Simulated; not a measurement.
Timings for Mo24PS46: PBE, HSE06 and more

The system is a supercell of composition Mo24PS46 with a charge of +1 per cell. A run at the HSE06 level (71 atoms, 1×1×1 shifted k mesh) finished in 35 s, on one NVIDIA H100 GPU and 4 threads of an AMD EPYC 7R13 (Zen 3), building on an earlier run.

Cell: 71 atoms, edges of 10.816, 10.816 and 12.083 Å, angles of 90°, 90° and 120°, 17.24 Å³ per atom. Single points with forces, run with an electronic-structure code. Settings: no spin polarisation. Each run used one NVIDIA H100 GPU and 4 threads of an AMD EPYC 7R13 (Zen 3).

Method  Basis                         k mesh         Gap (eV)  Largest force (eV/Å)  Wall time  Notes
PBE     PAW (an earlier set), 420 eV  2×2×2 shifted  0.18      0.309                 12 s       started from an earlier run; also populations and analysis of states
r²SCAN  PAW (an earlier set), 500 eV  1×1×1 shifted  0.36      0.400                 6.7 s
HSE06   PAW (an earlier set), 420 eV  1×1×1 shifted  0.67      0.873                 35 s       started from an earlier run; also populations and analysis of states

No ratio to PBE is drawn for r²SCAN or HSE06, since the runs differ in settings.

Times are wall-clock times, each measured once on a host shared with other jobs, which makes it rough. Other jobs may have used the GPU too. The times of the program are those of a development build of December 2026. Gaps lie between the cell's highest filled and lowest empty level on the k mesh. The results hold for the settings shown, and need not be converged.
